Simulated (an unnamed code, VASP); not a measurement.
What PBE and r²SCAN cost for MoAlB

The system is a crystal of composition MoAlB. A run at the r²SCAN+SOC level (6 atoms, 6×3×6 k mesh) needed 9.6 min in VASP, with 4 MPI ranks on an Intel Xeon 6975P-C (Granite Rapids).

Starting cell: 6 atoms, space group Cmcm, edges of 7.166, 7.166 and 3.096 Å, angles of 90°, 90° and 154.2°, 11.56 Å³ per atom. Relaxation of cell and atoms, computed with the unnamed code. Settings: plane waves to 420 eV with PAW; a 12×12×12 k mesh; no spin polarisation; PBE. Result: relaxed volume 11.71 Å³/atom, no gap.

Another cell: 6 atoms, space group Cmcm, edges of 3.233, 7.220 and 3.127 Å, angles of 90°, 90° and 77.1°, 11.86 Å³ per atom. Single point with forces, stress and populations, computed with VASP 6.6.1. Settings: plane waves to 550 eV with PAW (Al, B, Mo_sv); a 6×3×6 k mesh; noncollinear spin; symmetry off. r²SCAN+SOC took 9.6 min with 4 MPI ranks on an Intel Xeon 6975P-C (Granite Rapids). Result: pressure −5.6 GPa, largest force 0.141 eV/Å.

The time of r²SCAN+SOC includes a first step with PBE, which took 2.2 min.

Each step of the r²SCAN+SOC run was launched with:
    mpirun -np 4 vasp_ncl > vasp.out

Times are wall-clock times, each measured once on a shared host, where other jobs can slow it. The unnamed code was a development build of December 2026. The results hold for the settings shown, and need not be converged.
